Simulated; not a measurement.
# LiBH2S: results and run times by method

LiBH2S has 5 atoms, and is taken here as neutral and with spin multiplicity 1. A run at the CCSD(T)/def2-TZVPP level (120 basis functions) finished in 3.6 s, on 2 threads of an Arm Neoverse V2. Every run below took under ten seconds.

Neighbour distances: B–S 1.78 Å, Li–B 2.16 Å, S–H 1.35 Å, B–H 1.21 Å. Single points, computed with an electronic-structure code. Settings: def2-TZVPP (120 functions). Hardware for each run: 2 threads of an Arm Neoverse V2.
- PBE-D4: 0.90 s; energy −431.52042 hartree
- r²SCAN-D4: 2.0 s; energy −431.70613 hartree
- B3LYP-D4: 1.1 s; energy −431.79528 hartree
- PBE0-D4: 1.1 s; energy −431.56326 hartree, HOMO–LUMO gap 3.74 eV
- ωB97M-V: 3.6 s; energy −431.71080 hartree
- CCSD(T) (6 frozen orbitals): 3.6 s; energy −431.19747 hartree, correlation energy −0.37463 hartree

On like hardware and at like settings, ωB97M-V took about 1.8 times as long as r²SCAN-D4, and CCSD(T) about 1.7 times.

The CCSD(T) run was launched with `dft run in.yaml --threads 2 --pin off --events-out ev --progress --plain --max-ram 4352MiB`.

Each time is the wall time of a single run on a host shared with other jobs, which makes it rough. The times of the program are those of a development build of December 2026. Unless noted, its times include a search for a lower state from other starts. The results hold for the settings shown, and need not be converged.
